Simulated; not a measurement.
# The cost of calculations on C2H4BrNa

C2H4BrNa has 8 atoms, and is taken here as neutral and with spin multiplicity 1. A run at the r²SCAN-D4/def2-SVP level (95 basis functions) needed 6.3 s, on 1 thread of an Intel Xeon at 2.5 GHz (Skylake/Cascade Lake).

Neighbour distances include: Na–Br 2.69 Å, C–Br 1.96 Å, Na–C 2.87 Å, C–C 1.47 Å. Single points, run with an electronic-structure code. Each run used 1 thread of an Intel Xeon at 2.5 GHz (Skylake/Cascade Lake).
- r²SCAN-D4 (def2-SVP, 95 functions; no search from other starts): 6.3 s; energy −2814.49053 hartree
- HF (STO-3G, 41 functions): 0.86 s; energy −2781.56163 hartree

No ratio is drawn from the two times, since the runs differ in settings.

The r²SCAN-D4/def2-SVP run was launched with `dft run input.yaml --threads 1 --pin off --max-ram 2610MiB --events-out events.jsonl --progress --plain --runs-dir runs`.

Times are wall-clock times, each measured once on a host shared with other jobs, which makes it rough. The program was a development build of December 2026, and later builds may differ in speed. Unless noted, its times include a search for a lower state from other starts. Results belong to these settings; their convergence is not shown here.
